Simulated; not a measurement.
# Timings for NaLi4: PBE, CCSD(T) and more

NaLi4 has 5 atoms, and is taken here as neutral and with spin multiplicity 2. A run at the CCSD(T)/def2-TZVPP level (108 basis functions) finished in 17 s, on 4 threads of an Arm Neoverse V1, building on an earlier run. Every run below took under a minute.

Neighbour distances: Na–Li 3.21 to 3.22 Å, Li–Li 2.86 to 2.99 Å. Single points, computed with an electronic-structure code. Settings: unrestricted; no search from other starts; started from an earlier run. Each run used 4 threads of an Arm Neoverse V1.

| Method | Basis | Energy (hartree) | Correlation energy (hartree) | Dipole (D) | Wall time | Notes |
| --- | --- | --- | --- | --- | --- | --- |
| PBE | def2-TZVP (88 functions) | −192.13057 | – | 0.29 | 1.4 s | also forces |
| r²SCAN | def2-TZVP (88 functions) | −192.27873 | – | – | 5.5 s |  |
| LC-ωPBE | def2-TZVP (88 functions) | −192.20276 | – | – | 5.5 s |  |
| PBE0 | def2-TZVP (88 functions) | −192.16035 | – | – | 2.6 s |  |
| r²SCANh | def2-TZVP (88 functions) | −192.27516 | – | – | 6.0 s |  |
| CCSD(T) | def2-TZVPP (108 functions) | −192.01440 | −0.38665 | – | 17 s | 1 frozen orbital |

No ratio to PBE/def2-TZVP is drawn for the higher levels, since the runs differ in settings. ⟨S²⟩ of the unrestricted determinant reaches 1.59, against 0.75 for a pure spin state. The T1 diagnostic reaches 0.081, so coupled cluster is less dependable here than usual.

The CCSD(T)/def2-TZVPP run was launched with `dft run in.yaml --threads 4 --pin off --events-out ev --progress --plain --max-ram 3916MiB`.

Times are wall-clock times, each measured once on a host shared with other jobs, which makes it rough. The program was a development build of December 2026, and later builds may differ in speed. The results hold for the settings shown, and need not be converged.
